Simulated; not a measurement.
Timings for C7H7P: r²SCAN, CCSD(T) and more

C7H7P (SMILES C=Cc1cccpc1) has 15 atoms, and is taken here as neutral and with spin multiplicity 1. A run at the CCSD(T)/def2-SVP level (151 basis functions) finished in 2.5 min, on 2 threads of an AMD EPYC (Zen 3).

Neighbour distances: C–P 1.74 to 1.75 Å, C–C 1.34 to 1.48 Å, C–H 1.09 to 1.10 Å. Single points, computed with an electronic-structure code. Each one ran with 2 threads of an AMD EPYC (Zen 3).

Method   Basis                       Energy (hartree)  Correlation energy (hartree)  Wall time  Notes
MP2      def2-TZVPP (357 functions)  −611.21403        −1.25608                      78 s       12 frozen orbitals
CCSD(T)  def2-SVP (151 functions)    −610.68360        −1.13684                      2.5 min    12 frozen orbitals

No ratio is drawn from the two times, since the runs differ in settings.

Another geometry was used too. Neighbour distances: C–P 1.73 Å, C–C 1.33 to 1.46 Å, C–H 1.08 Å. Single point, run with an electronic-structure code. Settings: def2-SVP (151 functions); no search from other starts. r²SCAN-D4 took 2.1 s on 4 threads of an Arm Neoverse V1. Result: energy −611.78650 hartree.

The CCSD(T)/def2-SVP run was launched with:
    dft run input.yaml --threads 2 --pin off --max-ram 5220MiB --events-out events.jsonl --progress --plain --runs-dir runs

Each time is the wall time of a single run on a host shared with other jobs, which makes it rough. The times of the program are those of a development build of December 2026. Unless noted, its times include a search for a lower state from other starts. Results belong to these settings; their convergence is not shown here.
